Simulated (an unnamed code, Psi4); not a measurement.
# The cost of calculations on CH3ClOSn

CH3ClOSn (SMILES C[O][Sn][Cl]) has 7 atoms, and is taken here as neutral and with spin multiplicity 1. A run at the CCSD(T)/def2-TZVPP level (196 basis functions) finished in 46 s in the unnamed code, on 4 threads of an Intel Xeon Platinum 8259CL (Cascade Lake).

Neighbour distances: Sn–Cl 2.39 Å, Sn–O 1.96 Å, C–O 1.41 Å, C–H 1.09 to 1.10 Å. Single points, computed with the unnamed code. Settings: core potential. Each run used 4 threads of an Intel Xeon Platinum 8259CL (Cascade Lake).

| Method | Basis | Energy (hartree) | Correlation energy (hartree) | HOMO–LUMO gap (eV) | Dipole (D) | Wall time | Notes |
| --- | --- | --- | --- | --- | --- | --- | --- |
| LDA | def2-TZVPP (196 functions) | −787.04372 | – | 3.45 | – | 0.95 s |  |
| revPBE-D4 | def2-TZVPP (196 functions) | −789.72045 | – | 3.52 | – | 1.4 s |  |
| B97M-V | def2-TZVPP (196 functions) | −789.63353 | – | 3.78 | – | 5.5 s |  |
| r²SCAN-D4 | def2-TZVPP (196 functions) | −789.76621 | – | 3.85 | 1.77 | 3.1 s | also forces |
| CAM-B3LYP-D4 | def2-TZVPP (196 functions) | −789.73315 | – | 7.56 | – | 2.4 s |  |
| HSE06-D4 | def2-TZVPP (196 functions) | −789.48907 | – | 4.60 | – | 2.2 s |  |
| PBE0-D4 | def2-TZVPP (196 functions) | −789.50416 | – | 5.36 | – | 2.0 s |  |
| B2PLYP | def2-TZVPP (196 functions) | −789.35499 | – | – | – | 3.8 s | 11 frozen orbitals |
| MP2 | def2-QZVPP (356 functions) | −788.65714 | −1.17249 | – | – | 12 s | 11 frozen orbitals |
| RPA@PBE | def2-TZVPP (196 functions) | −788.79208 | −1.38806 | – | – | 4.0 s | 11 frozen orbitals |
| CCSD(T) | def2-TZVPP (196 functions) | −788.42523 | −0.96144 | – | – | 46 s | 11 frozen orbitals |

With matching settings and hardware, B2PLYP/def2-TZVPP took about 2.7 times as long as revPBE-D4/def2-TZVPP, RPA@PBE/def2-TZVPP about 2.9 times and CCSD(T)/def2-TZVPP about 33 times. No ratio to revPBE-D4/def2-TZVPP is drawn for r²SCAN-D4/def2-TZVPP or MP2/def2-QZVPP, since the runs differ in settings.

Neighbour distances: Sn–Cl 2.39 Å, Sn–O 1.96 Å, C–O 1.41 Å, C–H 1.09 to 1.10 Å. Single points, run with Psi4 1.11. Settings: density fitting; core potential. Each one ran with 2 threads of an Intel Xeon 6975P-C (Granite Rapids).

| Method | Basis | Energy (hartree) | Correlation energy (hartree) | HOMO–LUMO gap (eV) | Dipole (D) | Notes |
| --- | --- | --- | --- | --- | --- | --- |
| PBE-D4 | def2-TZVPP (196 functions) | −789.46147 | – | 3.49 | 1.73 |  |
| r²SCAN-D4 | def2-TZVPP (196 functions) | −789.76636 | – | 3.85 | 1.77 |  |
| B3LYP-D4 | def2-TZVPP (196 functions) | −789.88002 | – | 4.95 | 1.88 |  |
| MP2 | def2-QZVPP (356 functions) | −788.65668 | −1.17220 | – | – | 11 frozen orbitals; density fitting for correlation |
| CCSD(T) | def2-TZVPP (196 functions) | −788.42583 | −0.96218 | – | – | 11 frozen orbitals; density fitting for correlation |

No ratio to PBE-D4/def2-TZVPP is drawn for the higher levels, since the runs differ in settings.

The CCSD(T)/def2-TZVPP (unnamed code) run was launched with `dft run in.yaml --threads 4 --pin off --events-out ev --progress --plain --max-ram 10444MiB`.

Times are wall-clock times, each measured once on a shared host, where other jobs can slow it. The times of the unnamed code are those of a development build of December 2026. Unless noted, its times include a search for a lower state from other starts. Results belong to these settings; their convergence is not shown here.
